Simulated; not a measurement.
# C2H6O2Sn: results and run times by method

C2H6O2Sn (SMILES OCC[O][SnH]) has 11 atoms, and is taken here as neutral and with spin multiplicity 1. A run at the r²SCAN-D4/def2-SVP level (112 basis functions) took 2.0 s, on 2 threads of an Arm Neoverse V2.

Neighbour distances include: Sn–O 2.00 Å, C–O 1.40 Å, C–C 1.53 Å, Sn–H 1.91 Å. Single points, computed with an electronic-structure code. Each one ran with 2 threads of an Arm Neoverse V2.

| Method | Basis | Energy (hartree) | HOMO–LUMO gap (eV) | Wall time | Notes |
| --- | --- | --- | --- | --- | --- |
| r²SCAN-D4 | def2-SVP (112 functions) | −444.31740 | 2.58 | 2.0 s | no search from other starts; core potential |
| HF | STO-3G (53 functions) | −6189.20361 | – | 0.40 s |  |

No ratio is drawn from the two times, since the runs differ in settings.

The r²SCAN-D4/def2-SVP run was launched with `dft run input.yaml --threads 2 --pin off --max-ram 5220MiB --events-out events.jsonl --progress --plain --runs-dir runs`.

Times are wall-clock times, each measured once on a host shared with other jobs, which makes it rough. The program was a development build of December 2026, and later builds may differ in speed. Unless noted, its times include a search for a lower state from other starts. Results belong to these settings; their convergence is not shown here.
